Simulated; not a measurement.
# What PBE and HSE06 cost for LiCd

The system is a crystal of composition LiCd. A run at the HSE06 level (4 atoms, 6×6×6 k mesh) needed 5.1 min, on 2 threads of an AMD EPYC 7B13 (Zen 3). Every run below took under ten minutes.

Cell: 4 atoms, space group Fd-3m, edges of 4.761 Å, angles of 60°, 19.07 Å³ per atom. Single points with forces, stress, bands on a path, DOS and populations, run with an electronic-structure code. Settings: no spin polarisation.

| Method | Basis | k mesh | Gap (eV) | Pressure (GPa) | Wall time | Hardware | Notes |
| --- | --- | --- | --- | --- | --- | --- | --- |
| PBE | PAW, 420 eV | 12×12×12 | none | 0.0 | 77 s | 1 thread, Intel Xeon Platinum 8259CL (Cascade Lake) | also Bader charges and fields on a grid |
| r²SCAN | PAW, 500 eV | 12×12×12 | none | −1.0 | 92 s | 1 thread, Intel Xeon Platinum 8259CL (Cascade Lake) | also Bader charges |
| HSE06 | PAW, 420 eV | 6×6×6 | none | −0.1 | 5.1 min | 2 threads, AMD EPYC 7B13 (Zen 3) | also fields on a grid |

No ratio to PBE is drawn for r²SCAN or HSE06, since the runs differ in hardware or settings.

Starting cell: 4 atoms, space group Fd-3m, edges of 4.561 Å, angles of 60°, 16.77 Å³ per atom. Relaxation of cell and atoms, computed with an electronic-structure code. Settings: plane waves to 500 eV with PAW; a 12×12×12 k mesh; no spin polarisation. r²SCAN took 78 s on 1 thread of an Arm Neoverse V2. Result: relaxed volume 18.51 Å³/atom, no gap.

The HSE06 run was launched with `dft run input.yaml --threads 2 --pin off --max-ram 5120MiB --backend cpu --events-out ev --progress --plain --runs-dir out`.

Each time is the wall time of a single run on a host shared with other jobs, which makes it rough. The program was a development build of December 2026, and later builds may differ in speed. The results hold for the settings shown, and need not be converged.
